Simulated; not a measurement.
C2H3BZn at 2 levels of theory: results, times and hardware

C2H3BZn has 7 atoms, and is taken here as neutral and with spin multiplicity 1. A run at the r²SCAN-D4/def2-SVP level (88 basis functions) took 2.8 s, on 2 threads of an Arm Neoverse N1. Every run below took under ten seconds.

Neighbour distances include: Zn–B 2.16 Å, C–C 1.34 Å, B–C 1.52 Å, C–H 1.07 Å. Single points, computed with an electronic-structure code. Each one ran with 2 threads of an Arm Neoverse N1.

Method     Basis                    Energy (hartree)  Wall time  Notes
r²SCAN-D4  def2-SVP (88 functions)  −1881.75106       2.8 s      no search from other starts
HF         STO-3G (36 functions)    −1858.03771       0.91 s

No ratio is drawn from the two times, since the runs differ in settings.

The r²SCAN-D4/def2-SVP run was launched with:
    dft run input.yaml --threads 2 --pin off --max-ram 4350MiB --events-out events.jsonl --progress --plain --runs-dir runs

Each time is the wall time of a single run on a shared host, where other jobs can slow it. The program was a development build of December 2026, and later builds may differ in speed. Unless noted, its times include a search for a lower state from other starts. The results hold for the settings shown, and need not be converged.
